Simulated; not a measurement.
# What PBE and CAM-B3LYP cost for C2H5ClOSi

C2H5ClOSi has 10 atoms, and is taken here with a charge of +1 and with spin multiplicity 2. A run at the CAM-B3LYP/ANO-RCC-VTZP level (228 basis functions) finished in 1.7 min, on 4 threads of an Arm Neoverse V1. Every run below took under five minutes.

Neighbour distances include: C–Cl 1.78 Å, Si–C 1.89 Å, C–O 1.40 to 1.42 Å, C–C 1.46 Å. Single points, run with an electronic-structure code. Settings: unrestricted. Hardware for each run: 4 threads of an Arm Neoverse V1.
- LDA (def2-SVP, 103 functions; also forces): 4.7 s; energy −899.43985 hartree
- PBE (STO-3G, 38 functions): 1.2 s; energy −892.91019 hartree

No cost ratio is given, since the runs differ in settings.

Another geometry was used too. Neighbour distances: C–Cl 2.22 Å, C–O 1.75 Å, C–C 1.83 Å. No bond of normal length joins its 7 pieces, which come within 1.36 Å. The geometry need not be a minimum. Single point, computed with an electronic-structure code. Settings: ANO-RCC-VTZP (228 functions); unrestricted. CAM-B3LYP took 1.7 min on 4 threads of an Arm Neoverse V1. Result: energy −905.52842 hartree.

The CAM-B3LYP/ANO-RCC-VTZP run was launched with `dft run in.yaml --threads 4 --pin off --events-out ev --progress --plain --max-ram 10444MiB`.

Times are wall-clock times, each measured once on a shared host, where other jobs can slow it. The program was a development build of December 2026, and later builds may differ in speed. Unless noted, its times include a search for a lower state from other starts. Results belong to these settings; their convergence is not shown here.
